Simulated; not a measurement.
# What PBE0 and CCSD(T) cost for BSi2H3

BSi2H3 (SMILES B1[Si][SiH2]1) has 6 atoms, and is taken here as neutral and with spin multiplicity 1. A run at the CCSD(T)/def2-TZVPP level (157 basis functions) finished in 40 s, on 1 thread of an Intel Xeon at 2.5 GHz (Skylake/Cascade Lake). Every run below took under a minute.

Neighbour distances: Si–Si 2.27 Å, B–Si 1.85 to 2.10 Å, Si–H 1.50 Å, B–H 1.20 Å. Single points, run with an electronic-structure code. Each run used 1 thread of an Intel Xeon at 2.5 GHz (Skylake/Cascade Lake).

| Method | Basis | Energy (hartree) | Correlation energy (hartree) | HOMO–LUMO gap (eV) | Dipole (D) | Wall time | Notes |
| --- | --- | --- | --- | --- | --- | --- | --- |
| PBE0 | def2-TZVPD (150 functions) | −605.27489 | – | 4.81 | 0.73 | 11 s | also forces |
| CCSD(T) | def2-TZVPP (157 functions) | −604.58869 | −0.39537 | – | – | 40 s | 11 frozen orbitals |

No cost ratio is given, since the runs differ in settings.

The CCSD(T)/def2-TZVPP run was launched with `dft run input.yaml --threads 1 --pin off --max-ram 2610MiB --events-out events.jsonl --progress --plain --runs-dir runs`.

Each time is the wall time of a single run on a shared host, where other jobs can slow it. The times of the program are those of a development build of December 2026. Unless noted, its times include a search for a lower state from other starts. The results hold for the settings shown, and need not be converged.
